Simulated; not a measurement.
# How long does PBE0 take for Hg3?

Hg3 has 3 atoms, and is taken here as neutral and with spin multiplicity 1. A run at the PBE0/def2-TZVPD level (138 basis functions) finished in 1.4 s, on 4 threads of an Arm Neoverse V2, building on an earlier run. Every run below took under ten seconds.

Neighbour distances: Hg–Hg 3.08 Å. Single points, computed with an electronic-structure code. Settings: def2-TZVPD (138 functions); no search from other starts; core potential; started from an earlier run. Each one ran with 4 threads of an Arm Neoverse V2.
- PBE: 1.1 s; energy −460.66871 hartree, HOMO–LUMO gap 3.96 eV
- r²SCAN: 2.4 s; energy −460.75792 hartree, HOMO–LUMO gap 4.36 eV
- PBE0: 1.4 s; energy −460.54233 hartree, HOMO–LUMO gap 5.21 eV

No ratio to PBE is drawn for r²SCAN or PBE0, because of a start from an earlier run.

The PBE0 run was launched with `dft run in.yaml --threads 4 --pin off --events-out ev --progress --plain --max-ram 3916MiB`.

Each time is the wall time of a single run on a host shared with other jobs, which makes it rough. The times of the program are those of a development build of December 2026. Results belong to these settings; their convergence is not shown here.
